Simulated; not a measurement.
# What r²SCAN and CCSD(T) cost for CHFGeO

CHFGeO has 5 atoms, and is taken here with a charge of +1 and with spin multiplicity 2. A run at the CCSD(T)/def2-SVP level (79 basis functions) took 49 s, on 1 thread of an Intel Xeon at 2.5 GHz (Skylake/Cascade Lake). Every run below took under a minute.

Neighbour distances: Ge–F 1.72 Å, Ge–C 2.40 Å, C–O 1.16 Å, C–H 1.12 Å. Single points, computed with an electronic-structure code. Settings: unrestricted. Each one ran with 1 thread of an Intel Xeon at 2.5 GHz (Skylake/Cascade Lake).
- PBE0 (def2-TZVPD, 180 functions; also forces): 30 s; energy −2290.06677 hartree
- MP2 (def2-TZVPP, 155 functions; 12 frozen orbitals): 27 s; energy −2288.74504 hartree, correlation energy −0.82495 hartree
- CCSD(T) (def2-SVP, 79 functions; 12 frozen orbitals): 49 s; energy −2288.09580 hartree, correlation energy −0.71269 hartree

No ratio to PBE0/def2-TZVPD is drawn for MP2/def2-TZVPP or CCSD(T)/def2-SVP, since the runs differ in settings.

Another geometry was used too. Neighbour distances: Ge–F 1.74 Å, Ge–C 2.42 Å, C–O 1.15 Å, C–H 1.11 Å. Single point, computed with an electronic-structure code. Settings: def2-SVP (79 functions); unrestricted; no search from other starts. r²SCAN-D4 took 4.8 s on 1 thread of an Intel Xeon at 2.5 GHz (Skylake/Cascade Lake). Result: energy −2289.91818 hartree.

The CCSD(T)/def2-SVP run was launched with `dft run input.yaml --threads 1 --pin off --max-ram 2610MiB --events-out events.jsonl --progress --plain --runs-dir runs`.

Each time is the wall time of a single run on a host shared with other jobs, which makes it rough. The program was a development build of December 2026, and later builds may differ in speed. Unless noted, its times include a search for a lower state from other starts. The results hold for the settings shown, and need not be converged.
